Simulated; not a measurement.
# Timings for C4H10F3NZr: PBE, RPA@PBE and more

C4H10F3NZr has 19 atoms, and is taken here as neutral and with spin multiplicity 1. A run at the RPA@PBE/def2-TZVP level (348 basis functions) needed 19 s, on 4 threads of an Arm Neoverse V2, building on an earlier run. Every run below took under a minute.

Neighbour distances include: Zr–F 1.92 to 1.93 Å, Zr–N 2.03 Å, Zr–C 3.05 to 3.09 Å, C–N 1.46 to 1.47 Å. Single points, computed with an electronic-structure code. Settings: no search from other starts. Each run used 4 threads of an Arm Neoverse V2.

| Method | Basis | Energy (hartree) | Correlation energy (hartree) | HOMO–LUMO gap (eV) | Dipole (D) | Wall time | Notes |
| --- | --- | --- | --- | --- | --- | --- | --- |
| PBE-D4 | def2-TZVP (348 functions) | −559.75588 | – | 3.81 | – | 4.8 s | core potential; started from an earlier run |
| revPBE-D4 | def2-TZVP (348 functions) | −560.21090 | – | 3.85 | – | 4.8 s | core potential; started from an earlier run |
| r²SCAN-D4 | def2-TZVP (348 functions) | −560.07535 | – | 4.23 | 3.14 | 11 s | core potential; started from an earlier run; also forces |
| HF | STO-3G (77 functions) | −4006.89015 | – | 14.36 | – | 0.60 s |  |
| LC-ωPBE | def2-TZVP (348 functions) | −560.01718 | – | 11.07 | – | 6.5 s | core potential; started from an earlier run |
| PBE0-D4 | def2-TZVP (348 functions) | −559.74734 | – | 6.00 | – | 9.5 s | core potential; started from an earlier run |
| B2PLYP | def2-TZVP (348 functions) | −559.84032 | – | – | – | 17 s | 8 frozen orbitals; core potential; started from an earlier run |
| MP2 | def2-TZVP (348 functions) | −559.04838 | −1.96050 | – | – | 12 s | 8 frozen orbitals; core potential; started from an earlier run |
| RPA@PBE | def2-TZVP (348 functions) | −559.99441 | −3.03670 | – | – | 19 s | 8 frozen orbitals; core potential; started from an earlier run |

No ratio to PBE-D4/def2-TZVP is drawn for the higher levels, because of different settings or a start from an earlier run.

The RPA@PBE/def2-TZVP run was launched with `dft run in.yaml --threads 4 --pin off --events-out ev --progress --plain --max-ram 4787MiB`.

Times are wall-clock times, each measured once on a shared host, where other jobs can slow it. The program was a development build of December 2026, and later builds may differ in speed. The results hold for the settings shown, and need not be converged.
